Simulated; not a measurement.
# What r²SCAN and CCSD(T) cost for C2H8BClSi

C2H8BClSi (SMILES B[Si](C)(C)Cl) has 13 atoms, and is taken here as neutral and with spin multiplicity 1. A run at the CCSD(T)/def2-SVP level (118 basis functions) needed 5.1 s, on 2 threads of an Intel Xeon 6975P-C (Granite Rapids).

Neighbour distances include: Si–Cl 2.11 Å, Si–C 1.89 Å, B–Si 2.01 Å, C–H 1.10 Å. Single points, run with an electronic-structure code. Each one ran with 2 threads of an Intel Xeon 6975P-C (Granite Rapids).

| Method | Basis | Energy (hartree) | Correlation energy (hartree) | Wall time | Notes |
| --- | --- | --- | --- | --- | --- |
| MP2 | def2-TZVPP (289 functions) | −854.38391 | −0.76465 | 5.4 s | 13 frozen orbitals |
| CCSD(T) | def2-SVP (118 functions) | −853.92947 | −0.68784 | 5.1 s | 13 frozen orbitals |

No cost ratio is given, since the runs differ in settings.

Another geometry was used too. Neighbour distances include: Si–Cl 2.07 Å, Si–C 1.92 Å, B–Si 1.96 Å, C–H 1.09 Å. Single point, run with an electronic-structure code. Settings: def2-SVP (118 functions); no search from other starts. r²SCAN-D4 took 1.3 s on 2 threads of an Intel Xeon 6975P-C (Granite Rapids). Result: energy −855.15992 hartree, HOMO–LUMO gap 3.67 eV.

The CCSD(T)/def2-SVP run was launched with `dft run input.yaml --threads 2 --pin off --max-ram 5220MiB --events-out events.jsonl --progress --plain --runs-dir runs`.

Times are wall-clock times, each measured once on a host shared with other jobs, which makes it rough. The times of the program are those of a development build of December 2026. Unless noted, its times include a search for a lower state from other starts. The results hold for the settings shown, and need not be converged.
